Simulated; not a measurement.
# The cost of calculations on GaAlNH

GaAlNH has 4 atoms, and is taken here as neutral and with spin multiplicity 1. A run at the CCSDT(Q)/cc-pVDZ level (64 basis functions) took 14 s, on 1 thread of an Arm Neoverse V2. Every run below took under a minute.

Neighbour distances: Ga–N 1.83 Å, Al–N 1.66 Å, Al–H 1.57 Å. Single points, computed with an electronic-structure code. Settings: cc-pVDZ (64 functions). Each run used 1 thread of an Arm Neoverse V2.

| Method | Energy (hartree) | Correlation energy (hartree) | HOMO–LUMO gap (eV) | Dipole (D) | Wall time | Notes |
| --- | --- | --- | --- | --- | --- | --- |
| LDA | −2218.05657 | – | – | – | 0.63 s |  |
| PBE | −2222.09408 | – | 3.25 | – | 0.99 s |  |
| r²SCAN | −2222.51015 | – | – | 3.62 | 3.2 s | also forces |
| HF | −2220.13787 | – | 9.23 | – | 0.81 s |  |
| B3LYP | −2222.65793 | – | – | – | 1.7 s |  |
| PBE0 | −2222.14694 | – | 4.79 | 3.74 | 2.1 s | also forces |
| r²SCAN0 | −2222.46576 | – | – | – | 3.3 s |  |
| B2PLYP | −2222.00337 | – | – | – | 3.1 s | 20 frozen orbitals |
| MP2 | −2220.43919 | −0.30132 | – | – | 1.6 s | 15 frozen orbitals; also forces |
| RPA@PBE | −2220.56125 | −0.46614 | – | – | 2.2 s | 20 frozen orbitals |
| MRCISD+Q(8,8) | −2220.44856 | – | – | – | 15 s | frozen core |
| CCSD(T) | −2220.44958 | −0.31171 | – | – | 2.9 s | 20 frozen orbitals; also forces |
| BCCD(T) | −2220.44977 | −0.31190 | – | – | 1.4 s | 20 frozen orbitals |
| CCSDT(Q) | −2220.45218 | −0.31430 | – | – | 14 s | 20 frozen orbitals |

With matching settings and hardware, MRCISD+Q(8,8) took about 8.9 times as long as B3LYP, BCCD(T) about 0.86 times and CCSDT(Q) about 8.0 times. A ratio under one can come from fewer iterations or a quieter host. No ratio to B3LYP is drawn for MP2 or CCSD(T), since the runs differ in settings. CCSDT(Q) lies 2.60 millihartree below CCSD(T).

The CCSDT(Q) run was launched with `dft run in.yaml --threads 1 --pin off --events-out ev --progress --plain --max-ram 2393MiB`.

Times are wall-clock times, each measured once on a shared host, where other jobs can slow it. The program was a development build of December 2026, and later builds may differ in speed. Unless noted, its times include a search for a lower state from other starts. Results belong to these settings; their convergence is not shown here.
